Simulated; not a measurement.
AlSiAsH4 at 2 levels of theory: results, times and hardware

AlSiAsH4 (SMILES [AlH]1[SiH2][AsH]1) has 7 atoms, and is taken here as neutral and with spin multiplicity 3, which need not be its ground state. A run at the ωB97X-V/cc-pVTZ level (167 basis functions) took 16 s, on 2 threads of an Intel Xeon Platinum 8488C (Sapphire Rapids).

Neighbour distances include: Si–As 2.44 Å, Al–As 2.40 Å, Al–Si 2.34 Å, As–H 1.57 Å. Single point with forces, run with an electronic-structure code. Settings: cc-pVTZ (167 functions); restricted open-shell. ωB97X-V took 16 s on 2 threads of an Intel Xeon Platinum 8488C (Sapphire Rapids). Result: energy −2769.84500 hartree, dipole 1.58 D.

Another geometry was used too. Neighbour distances include: Si–As 2.46 Å, Al–As 2.41 Å, Al–Si 2.35 Å, As–H 1.57 Å. Single point, computed with an electronic-structure code. Settings: def2-SVP (88 functions); unrestricted; no search from other starts. r²SCAN-D4 took 12 s on 1 thread of an AMD EPYC (Zen 3). Result: energy −2769.59406 hartree.

The ωB97X-V/cc-pVTZ run was launched with:
    dft run in.yaml --threads 2 --pin off --events-out ev --progress --plain --max-ram 4352MiB

Each time is the wall time of a single run on a host shared with other jobs, which makes it rough. The times of the program are those of a development build of December 2026. Unless noted, its times include a search for a lower state from other starts. The results hold for the settings shown, and need not be converged.
